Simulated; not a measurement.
# SnOCl2: results and run times by method

SnOCl2 has 4 atoms, and is taken here as neutral and with spin multiplicity 1. A run at the CCSD(T)/def2-TZVPP level (165 basis functions) finished in 9.5 s, on 8 threads of an Intel Xeon Platinum 8488C (Sapphire Rapids). Every run below took under ten seconds.

Neighbour distances: Sn–Cl 2.30 Å, Sn–O 1.81 Å. The geometry need not be a minimum. Single points, computed with an electronic-structure code. Settings: core potential. Hardware for each run: 8 threads of an Intel Xeon Platinum 8488C (Sapphire Rapids).

| Method | Basis | Energy (hartree) | Correlation energy (hartree) | HOMO–LUMO gap (eV) | Wall time | Notes |
| --- | --- | --- | --- | --- | --- | --- |
| BLYP-D4 | def2-TZVPP (165 functions) | −1209.98680 | – | – | 0.50 s |  |
| PBE-D4 | def2-TZVPP (165 functions) | −1209.59103 | – | – | 0.50 s |  |
| B97M-V | def2-TZVPP (165 functions) | −1209.77144 | – | – | 1.3 s |  |
| r²SCAN-D4 | def2-TZVPP (165 functions) | −1210.01826 | – | – | 0.90 s |  |
| B3LYP-D4 | def2-TZVPP (165 functions) | −1210.13459 | – | – | 0.70 s |  |
| PBE0-D4 | def2-TZVPP (165 functions) | −1209.65435 | – | 5.01 | 0.75 s |  |
| ωB97M-V | def2-TZVPP (165 functions) | −1209.91594 | – | – | 1.5 s |  |
| PBE-QIDH | def2-TZVPP (165 functions) | −1209.27482 | – | – | 1.2 s | 15 frozen orbitals |
| MP2 | def2-QZVPP (279 functions) | −1208.53538 | −1.20726 | – | 2.8 s | 15 frozen orbitals |
| RPA@PBE | def2-TZVPP (165 functions) | −1208.62784 | −1.40264 | – | 1.1 s | 15 frozen orbitals |
| CCSD(T) | def2-TZVPP (165 functions) | −1208.28255 | −0.98714 | – | 9.5 s | 15 frozen orbitals |

With matching settings and hardware, PBE-QIDH/def2-TZVPP took about as long as B97M-V/def2-TZVPP, RPA@PBE/def2-TZVPP about 0.88 times as long and CCSD(T)/def2-TZVPP about 7.3 times as long. A ratio under one can come from fewer iterations or a quieter host. No ratio to B97M-V/def2-TZVPP is drawn for B3LYP-D4/def2-TZVPP, PBE0-D4/def2-TZVPP or MP2/def2-QZVPP, because of different settings or a very short run.

The CCSD(T)/def2-TZVPP run was launched with `dft run in.yaml --threads 8 --pin off --events-out ev --progress --plain --max-ram 19148MiB`.

Times are wall-clock times, each measured once on a host shared with other jobs, which makes it rough. The times of the program are those of a development build of December 2026. Unless noted, its times include a search for a lower state from other starts. Results belong to these settings; their convergence is not shown here.
